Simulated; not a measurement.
Timings for Be4O3: PBE, CCSD(T) and more

Be4O3 has 7 atoms, and is taken here with a charge of +1 and with spin multiplicity 2. A run at the CCSD(T)/def2-TZVPP level (169 basis functions) took 7.3 min, on 4 threads of an Arm Neoverse V2, building on an earlier run. Every run below took under ten minutes.

Neighbour distances: Be–O 1.57 to 1.66 Å, Be–Be 2.09 to 2.39 Å. Single points, run with an electronic-structure code. Settings: unrestricted; no search from other starts; started from an earlier run. Hardware for each run: 4 threads of an Arm Neoverse V2.

Method     Basis                       Energy (hartree)  Correlation energy (hartree)  Wall time  Notes
PBE-D4     def2-TZVP (169 functions)   −284.41898        –                             2.6 s      also forces
revPBE-D4  def2-TZVP (169 functions)   −284.69535        –                             2.5 s
r²SCAN-D4  def2-TZVP (169 functions)   −284.63369        –                             5.5 s
HF         def2-TZVP (169 functions)   −283.26541        –                             1.2 s
HSE06-D4   def2-TZVP (169 functions)   −284.41326        –                             3.2 s
PBE0-D4    def2-TZVP (169 functions)   −284.42777        –                             3.3 s
MP2        def2-TZVP (169 functions)   −284.22016        −0.95476                      2.1 s      3 frozen orbitals
CCSD(T)    def2-TZVPP (169 functions)  −284.26563        −1.00022                      7.3 min    3 frozen orbitals

No ratio to PBE-D4/def2-TZVP is drawn for the higher levels, since the runs differ in settings.

The CCSD(T)/def2-TZVPP run was launched with:
    dft run in.yaml --threads 4 --pin off --events-out ev --progress --plain --max-ram 4787MiB

Each time is the wall time of a single run on a host shared with other jobs, which makes it rough. The program was a development build of December 2026, and later builds may differ in speed. The results hold for the settings shown, and need not be converged.
